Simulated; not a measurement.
# Zn33S32 at 5 levels of theory: results, times and hardware

The system is a supercell of composition Zn33S32. A run at the HSE06 level (65 atoms, 1×1×1 shifted k mesh) finished in 23 s, on one NVIDIA GB200 GPU and 8 threads of an Arm Neoverse V2.

Cell: 65 atoms, edges of 10.713 Å, angles of 90°, 18.91 Å³ per atom. Single points with forces, populations and analysis of states, computed with an electronic-structure code. Settings: a 1×1×1 shifted k mesh; no spin polarisation; symmetry off.

| Method | Basis | Gap (eV) | Largest force (eV/Å) | Wall time | Hardware |
| --- | --- | --- | --- | --- | --- |
| LDA | PAW, 420 eV | 1.05 | 0.079 | 7.0 s | 1 × NVIDIA H100 + 2 threads, AMD EPYC 7R13 (Zen 3) |
| PBE | PAW, 420 eV | 1.13 | 0.083 | 9.0 s | 1 × NVIDIA H100 + 2 threads, AMD EPYC 7R13 (Zen 3) |
| r²SCAN | PAW, 500 eV | 1.35 | 0.152 | 14 s | 1 × NVIDIA H100 + 2 threads, AMD EPYC 7R13 (Zen 3) |
| HSE06 | PAW, 420 eV | 1.72 | 0.148 | 23 s | 1 × NVIDIA GB200 + 8 threads, Arm Neoverse V2 |
| PBE0 | PAW, 420 eV | 2.39 | 0.168 | 69 s | 1 × NVIDIA H100 + 2 threads, AMD EPYC 7R13 (Zen 3) |

No ratio to PBE is drawn for r²SCAN, HSE06 or PBE0, because of different hardware or settings or a GPU on a shared host. From PBE to HSE06 the gap goes from 1.13 to 1.72 eV.

The HSE06 run was launched with `dft run in.yaml --threads 8 --pin off --max-ram 118750MiB --runs-dir r --events-out ev --progress --plain --backend cuda --devices 0, --max-vram 170GiB`.

Each time is the wall time of a single run on a shared host, where other jobs can slow it. Other jobs may have used the GPU too. The times of the program are those of a development build of December 2026. Gaps lie between the cell's highest filled and lowest empty level on the k mesh. Results belong to these settings; their convergence is not shown here.
